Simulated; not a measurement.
# Timings for VAl31As32: PBEsol and HSE06

The system is a supercell of composition VAl31As32. A run at the HSE06 level (64 atoms, 1×1×1 shifted k mesh) finished in 59 s, on one NVIDIA GB300 GPU and 8 threads of an Arm Neoverse V2. Every run below took under five minutes.

Cell: 64 atoms, edges of 11.348 Å, angles of 90°, 22.83 Å³ per atom. Single point with forces, populations and analysis of states, run with an electronic-structure code. Settings: plane waves to 420 eV with PAW; a 1×1×1 shifted k mesh; no spin polarisation; symmetry off. HSE06 took 59 s on one NVIDIA GB300 GPU and 8 threads of an Arm Neoverse V2. Result: gap 2.02 eV, largest force 0.546 eV/Å.

The forces show that the atoms are well away from equilibrium.

Starting cell: 64 atoms, edges of 11.348 Å, angles of 90°, 22.83 Å³ per atom. Its atoms' positions may differ from those above. Relaxation of the atoms, run with an electronic-structure code. Further output: populations. Settings: plane waves to 420 eV with PAW; a 1×1×1 shifted k mesh; spin-polarised; symmetry off. PBEsol took 11 s on one NVIDIA GB300 GPU and 8 threads of an Arm Neoverse V2. Result: gap 0.83 eV, net moment 2.00 μB.

The HSE06 run was launched with `dft run in.yaml --threads 8 --pin off --max-ram 118750MiB --runs-dir r --events-out ev --progress --plain --backend cuda --devices 0,`.

Each time is the wall time of a single run on a host shared with other jobs, which makes it rough. Other jobs may have used the GPU too. The program was a development build of December 2026, and later builds may differ in speed. With spin, its times can include a search for a lower state. Gaps lie between the cell's highest filled and lowest empty level on the k mesh. The results hold for the settings shown, and need not be converged.
